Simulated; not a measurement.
# What PBE and PBE0 cost for C10H9FRu

C10H9FRu has 21 atoms, and is taken here as neutral and with spin multiplicity 3, which need not be its ground state. A run at the PBE0-D4/def2-TZVP level (435 basis functions) finished in 80 s, on 4 threads of an Intel Xeon Platinum 8488C (Sapphire Rapids). Every run below took under five minutes.

Neighbour distances: Ru–C 2.17 to 2.26 Å, C–F 1.31 Å, C–C 1.42 to 1.45 Å, C–H 1.09 Å. Single points, computed with an electronic-structure code. Settings: def2-TZVP (435 functions); unrestricted; no search from other starts; core potential. Each one ran with 4 threads of an Intel Xeon Platinum 8488C (Sapphire Rapids).

| Method | Energy (hartree) | Wall time | Notes |
| --- | --- | --- | --- |
| PBE-D4 | −580.82256 | 31 s | started from an earlier run |
| r²SCAN-D4 | −581.14717 | 59 s | started from an earlier run |
| PBE0-D4 | −580.81369 | 80 s |  |

No ratio to PBE-D4 is drawn for r²SCAN-D4 or PBE0-D4, because of different settings or a start from an earlier run.

The PBE0-D4 run was launched with `dft run in.yaml --threads 4 --pin off --events-out ev --progress --plain --max-ram 6963MiB`.

Times are wall-clock times, each measured once on a host shared with other jobs, which makes it rough. The times of the program are those of a development build of December 2026. The results hold for the settings shown, and need not be converged.
